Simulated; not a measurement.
How long does CCSD(T) take for Li2Br2?

Li2Br2 has 4 atoms, and is taken here as neutral and with spin multiplicity 5, which need not be its ground state. A run at the CCSD(T)/def2-TZVPP level (134 basis functions) took 3.3 min, on 2 threads of an Arm Neoverse V1, building on an earlier run. Every run below took under five minutes.

No bond of normal length joins Li, Li, Br and Br, which come within 3.62 Å. Single points, computed with an electronic-structure code. Settings: unrestricted; no search from other starts; started from an earlier run. Each one ran with 2 threads of an Arm Neoverse V1.

Method     Basis                       Energy (hartree)  Correlation energy (hartree)  Wall time  Notes
LDA        def2-TZVP (124 functions)   −5155.77031       –                             7.5 s
PBE-D4     def2-TZVP (124 functions)   −5162.37890       –                             7.5 s
B97M-V     def2-TZVP (124 functions)   −5162.31043       –                             39 s
r²SCAN-D4  def2-TZVP (124 functions)   −5163.15222       –                             22 s
HF         def2-TZVP (124 functions)   −5159.65182       –                             8.5 s
B3LYP-D4   def2-TZVP (124 functions)   −5163.28088       –                             12 s
HSE06-D4   def2-TZVP (124 functions)   −5162.57501       –                             11 s
ωB97X-V    def2-TZVP (124 functions)   −5162.70110       –                             49 s
PBE-QIDH   def2-TZVP (124 functions)   −5161.94540       –                             14 s       18 frozen orbitals
MP2        def2-TZVP (124 functions)   −5160.20974       −0.55792                      9.0 s      18 frozen orbitals
RPA@PBE    def2-TZVP (124 functions)   −5160.56188       −0.94448                      9.5 s      18 frozen orbitals
CCSD(T)    def2-TZVPP (134 functions)  −5160.25942       −0.60703                      3.3 min    18 frozen orbitals

No ratio to PBE-D4/def2-TZVP is drawn for the higher levels, because of different settings or a start from an earlier run.

The CCSD(T)/def2-TZVPP run was launched with:
    dft run in.yaml --threads 2 --pin off --events-out ev --progress --plain --max-ram 4352MiB

Each time is the wall time of a single run on a shared host, where other jobs can slow it. The times of the program are those of a development build of December 2026. Results belong to these settings; their convergence is not shown here.
